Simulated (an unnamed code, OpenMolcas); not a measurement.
# What CCSD(T) cost for CH3BTe

CH3BTe (SMILES B1C[Te]1) has 6 atoms, and is taken here as neutral and with spin multiplicity 1. A run at the CCSD(T)/def2-TZVPP level (154 basis functions) needed 39 s in the unnamed code, on 2 threads of an Arm Neoverse V1.

Neighbour distances include: C–Te 2.23 Å, B–Te 2.10 Å, B–C 1.52 Å, C–H 1.09 Å. Single points, run with the unnamed code. Settings: core potential. Hardware for each run: 2 threads of an Arm Neoverse V1.

| Method | Basis | Energy (hartree) | Correlation energy (hartree) | HOMO–LUMO gap (eV) | Dipole (D) | Wall time | Notes |
| --- | --- | --- | --- | --- | --- | --- | --- |
| LDA | def2-TZVPP (154 functions) | −331.73290 | – | 3.07 | – | 1.1 s |  |
| BLYP-D4 | def2-TZVPP (154 functions) | −332.70681 | – | 3.12 | – | 2.1 s |  |
| B97M-V | def2-TZVPP (154 functions) | −332.78408 | – | 3.55 | – | 9.5 s |  |
| r²SCAN-D4 | def2-TZVPP (154 functions) | −332.84633 | – | 3.57 | 1.00 | 4.5 s | also forces |
| HSE06-D4 | def2-TZVPP (154 functions) | −332.70452 | – | 4.15 | – | 2.6 s |  |
| PBE0-D4 | def2-TZVPP (154 functions) | −332.71065 | – | 4.92 | – | 2.4 s |  |
| r²SCAN0-D4 | def2-TZVPP (154 functions) | −332.81209 | – | 5.20 | – | 4.3 s |  |
| B2PLYP | def2-TZVPP (154 functions) | −332.54241 | – | – | – | 4.4 s | 6 frozen orbitals |
| MP2 | def2-QZVPP (286 functions) | −332.20791 | −0.91190 | – | – | 12 s | 6 frozen orbitals |
| RPA@PBE | def2-TZVPP (154 functions) | −332.31036 | −1.05150 | – | – | 5.0 s | 6 frozen orbitals |
| CCSD(T) | def2-TZVPP (154 functions) | −332.04405 | −0.75257 | – | – | 39 s | 6 frozen orbitals |

On like hardware and at like settings, B2PLYP/def2-TZVPP took about 4.0 times as long as LDA/def2-TZVPP, RPA@PBE/def2-TZVPP about 4.5 times and CCSD(T)/def2-TZVPP about 35 times. No ratio to LDA/def2-TZVPP is drawn for r²SCAN-D4/def2-TZVPP or MP2/def2-QZVPP, since the runs differ in settings.

Another geometry was used too. Neighbour distances include: C–Te 2.21 Å, B–Te 2.07 Å, B–C 1.52 Å, C–H 1.08 Å. Single points, computed with OpenMolcas 26.06. Settings: def2-SVP (69 functions); core potential. Each run used 1 thread of an Intel Xeon 6975P-C (Granite Rapids).

| Method | Energy (hartree) | Correlation energy (hartree) | HOMO–LUMO gap (eV) | Dipole (D) | Notes |
| --- | --- | --- | --- | --- | --- |
| PBE | −332.59259 | – | 3.24 | 0.73 | also forces |
| r²SCAN | −332.75891 | – | 3.69 | 0.88 | also forces |
| HF | −331.20727 | – | 10.45 | 1.45 | also forces |
| PBE0 | −332.62343 | – | 5.03 | 0.84 | also forces |
| B2PLYP | −332.33617 | – | – | – | 6 frozen orbitals |
| MP2 | −331.54891 | −0.34164 | – | – | 6 frozen orbitals |
| CCSD(T) | −331.59259 | −0.38532 | – | – | 6 frozen orbitals |

MP2 gives 89 % of the correlation energy of CCSD(T).

Neighbour distances at the start include: C–Te 2.21 Å, B–Te 2.07 Å, B–C 1.52 Å, C–H 1.08 Å. Geometry optimisations, computed with the unnamed code. Settings: core potential.

| Method | Basis | Energy (hartree) | Dipole (D) | Wall time | Hardware | Notes |
| --- | --- | --- | --- | --- | --- | --- |
| r²SCAN-D4 | def2-SVP (69 functions) | −332.76207 | 0.97 | 11 s | 1 thread, Arm Neoverse V1 | no search from other starts |
| PBE0-D4 | def2-TZVP (130 functions) | −332.70977 | 0.97 | 17 s | 2 threads, Arm Neoverse V2 |  |

No cost ratio is given, since the runs differ in hardware and settings.

The CCSD(T)/def2-TZVPP run was launched with `dft run in.yaml --threads 2 --pin off --events-out ev --progress --plain --max-ram 4352MiB`.

Each time is the wall time of a single run on a shared host, where other jobs can slow it. The unnamed code was a development build of December 2026, and later builds may differ in speed. Unless noted, its times include a search for a lower state from other starts. Results belong to these settings; their convergence is not shown here.
